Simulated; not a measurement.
# How long does PBE0 take for B5H5?

B5H5 has 10 atoms, and is taken here with a charge of −1 and with spin multiplicity 2. A run at the PBE0-D4/def2-TZVPD level (230 basis functions) took 18 s, on 4 threads of an Intel Xeon at 2.5 GHz, building on an earlier run.

Neighbour distances: B–B 1.68 to 1.82 Å, B–H 1.22 to 1.23 Å. Single points, computed with an electronic-structure code. Settings: def2-TZVPD (230 functions); unrestricted; no search from other starts; started from an earlier run. Hardware for each run: 4 threads of an Intel Xeon at 2.5 GHz.

| Method | Energy (hartree) | Wall time |
| --- | --- | --- |
| PBE-D4 | −127.06765 | 14 s |
| r²SCAN-D4 | −127.19020 | 22 s |
| PBE0-D4 | −127.09763 | 18 s |

No ratio to PBE-D4 is drawn for r²SCAN-D4 or PBE0-D4, because of a start from an earlier run.

The PBE0-D4 run was launched with `dft run in.yaml --threads 4 --pin off --events-out ev --progress --plain --max-ram 3916MiB`.

Each time is the wall time of a single run on a shared host, where other jobs can slow it. The program was a development build of December 2026, and later builds may differ in speed. Results belong to these settings; their convergence is not shown here.
